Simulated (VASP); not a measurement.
# Timings for BaAl2Si2: PBE, r²SCAN and more

The system is a crystal of composition BaAl2Si2. A run at the r²SCAN level (5 atoms, 4×4×4 k mesh) finished in 3.6 min in VASP, with 1 MPI rank on an Intel Xeon Platinum 8488C (Sapphire Rapids).

Cell: 5 atoms, space group I4/mmm, edges of 7.393 Å, angles of 147.5°, 147.5° and 46.6°, 23.24 Å³ per atom. Single points with forces and stress, computed with VASP 6.6.1. Settings: no spin polarisation.
- PBE (plane waves to 500 eV with PAW (Al, Ba_sv, Si); 4×4×4 mesh; also fields on a grid): 53 s with 1 MPI rank on an Intel Xeon Platinum 8488C (Sapphire Rapids); no gap, pressure 0.5 GPa, largest force 0.012 eV/Å
- PBEsol (plane waves to 520 eV with PAW (Al, Ba_sv, Si); 7×7×7 mesh; also fields on a grid): 10 min with 1 MPI rank on an AMD EPYC 7R13 (Zen 3); no gap, pressure −1.1 GPa, largest force 0.254 eV/Å
- r²SCAN (plane waves to 550 eV with PAW (Al, Ba_sv, Si); 4×4×4 mesh): 3.6 min with 1 MPI rank on an Intel Xeon Platinum 8488C (Sapphire Rapids); no gap, pressure −0.1 GPa, largest force 0.218 eV/Å

No ratio to PBE is drawn for r²SCAN, since the runs differ in settings. The time of r²SCAN includes a first step with PBE, which took 52 s.

Each step of the r²SCAN run was launched with `mpirun -np 1 vasp_std > vasp.out`.

Each time is the wall time of a single run on a host shared with other jobs, which makes it rough. The 4×4×4 mesh is coarse, and a denser one would cost more. Results belong to these settings; their convergence is not shown here.
